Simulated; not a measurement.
# How long does r²SCAN take for AlGeSiH6?

AlGeSiH6 has 9 atoms, and is taken here with a charge of +1 and with spin multiplicity 1. A run at the r²SCAN-D4/def2-SVP level (98 basis functions) needed 0.90 s, on 2 threads of an Intel Xeon 6975P-C (Granite Rapids). Every run below took under ten seconds.

Neighbour distances include: Al–Ge 2.55 Å, Al–Si 2.49 Å, Ge–H 1.75 Å, Si–H 1.49 Å. Single points, run with an electronic-structure code. Each one ran with 2 threads of an Intel Xeon 6975P-C (Granite Rapids).
- r²SCAN-D4 (def2-SVP, 98 functions; no search from other starts): 0.90 s; energy −2611.68655 hartree, HOMO–LUMO gap 2.81 eV
- HF (STO-3G, 42 functions): 0.12 s; energy −2579.55017 hartree

No ratio is drawn from the two times, since the runs differ in settings.

The r²SCAN-D4/def2-SVP run was launched with `dft run input.yaml --threads 2 --pin off --max-ram 4350MiB --events-out events.jsonl --progress --plain --runs-dir runs`.

Each time is the wall time of a single run on a shared host, where other jobs can slow it. The program was a development build of December 2026, and later builds may differ in speed. Unless noted, its times include a search for a lower state from other starts. The results hold for the settings shown, and need not be converged.
